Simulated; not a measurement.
# C4H8BClO at 3 levels of theory: results, times and hardware

C4H8BClO (SMILES BC1(Cl)CCOC1) has 15 atoms, and is taken here as neutral and with spin multiplicity 1. A run at the CCSD(T)/def2-SVP level (142 basis functions) finished in 15 s, on 2 threads of an Intel Xeon 6975P-C (Granite Rapids). Every run below took under a minute.

Neighbour distances include: C–Cl 1.84 Å, C–O 1.42 Å, C–C 1.54 to 1.55 Å, B–C 1.56 Å. Single points, run with an electronic-structure code. Each one ran with 2 threads of an Intel Xeon 6975P-C (Granite Rapids).

| Method | Basis | Energy (hartree) | Correlation energy (hartree) | Wall time | Notes |
| --- | --- | --- | --- | --- | --- |
| MP2 | def2-TZVPP (340 functions) | −716.44024 | −1.19732 | 9.6 s | 11 frozen orbitals |
| CCSD(T) | def2-SVP (142 functions) | −715.85036 | −1.05243 | 15 s | 11 frozen orbitals |

No ratio is drawn from the two times, since the runs differ in settings.

Another geometry was used too. Neighbour distances include: C–Cl 1.81 Å, C–O 1.41 to 1.42 Å, C–C 1.53 to 1.54 Å, B–C 1.57 Å. Single point, run with an electronic-structure code. Settings: def2-SVP (142 functions); no search from other starts. r²SCAN-D4 took 1.7 s on 2 threads of an Intel Xeon 6975P-C (Granite Rapids). Result: energy −716.95329 hartree, HOMO–LUMO gap 3.43 eV.

The CCSD(T)/def2-SVP run was launched with `dft run input.yaml --threads 2 --pin off --max-ram 5220MiB --events-out events.jsonl --progress --plain --runs-dir runs`.

Times are wall-clock times, each measured once on a shared host, where other jobs can slow it. The times of the program are those of a development build of December 2026. Unless noted, its times include a search for a lower state from other starts. The results hold for the settings shown, and need not be converged.
